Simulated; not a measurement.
# The cost of calculations on C2H7BSeSi

C2H7BSeSi (SMILES CC1[Se]B1[SiH3]) has 12 atoms, and is taken here as neutral and with spin multiplicity 1. A run at the CCSD(T)/def2-TZVPP level (281 basis functions) finished in 6.7 min, on 4 threads of an Arm Neoverse V1. Every run below took under ten minutes.

Neighbour distances include: C–Se 2.03 Å, B–Se 1.89 Å, B–Si 1.99 Å, C–C 1.50 Å. Single points, run with an electronic-structure code. Each one ran with 4 threads of an Arm Neoverse V1.

| Method | Basis | Energy (hartree) | Correlation energy (hartree) | HOMO–LUMO gap (eV) | Dipole (D) | Wall time | Notes |
| --- | --- | --- | --- | --- | --- | --- | --- |
| PBE-D4 | def2-TZVPP (281 functions) | −2795.69888 | – | 3.50 | 1.39 | 3.9 s | also forces |
| r²SCAN-D4 | def2-TZVPP (281 functions) | −2796.25294 | – | 3.88 | 1.50 | 8.0 s | also forces |
| B3LYP-D4 | def2-TZVPP (281 functions) | −2796.43751 | – | 4.98 | 1.42 | 8.5 s | also forces |
| PBE0-D4 | def2-TZVPP (281 functions) | −2795.82274 | – | 5.36 | – | 5.5 s |  |
| ωB97X-V | def2-TZVPP (281 functions) | −2796.05807 | – | 9.65 | – | 13 s |  |
| B2PLYP | def2-TZVPP (281 functions) | −2795.75011 | – | – | – | 10 s | 17 frozen orbitals |
| MP2 | def2-QZVPP (540 functions) | −2794.54089 | −1.17868 | – | – | 42 s | 17 frozen orbitals |
| CCSD(T) | def2-TZVPP (281 functions) | −2794.22657 | −0.92475 | – | – | 6.7 min | 17 frozen orbitals |

On like hardware and at like settings, r²SCAN-D4/def2-TZVPP took about 2.0 times as long as PBE-D4/def2-TZVPP, and B3LYP-D4/def2-TZVPP about 2.2 times. No ratio to PBE-D4/def2-TZVPP is drawn for the other higher levels, since the runs differ in settings.

The CCSD(T)/def2-TZVPP run was launched with `dft run in.yaml --threads 4 --pin off --events-out ev --progress --plain --max-ram 10444MiB`.

Each time is the wall time of a single run on a host shared with other jobs, which makes it rough. The program was a development build of December 2026, and later builds may differ in speed. Unless noted, its times include a search for a lower state from other starts. Results belong to these settings; their convergence is not shown here.
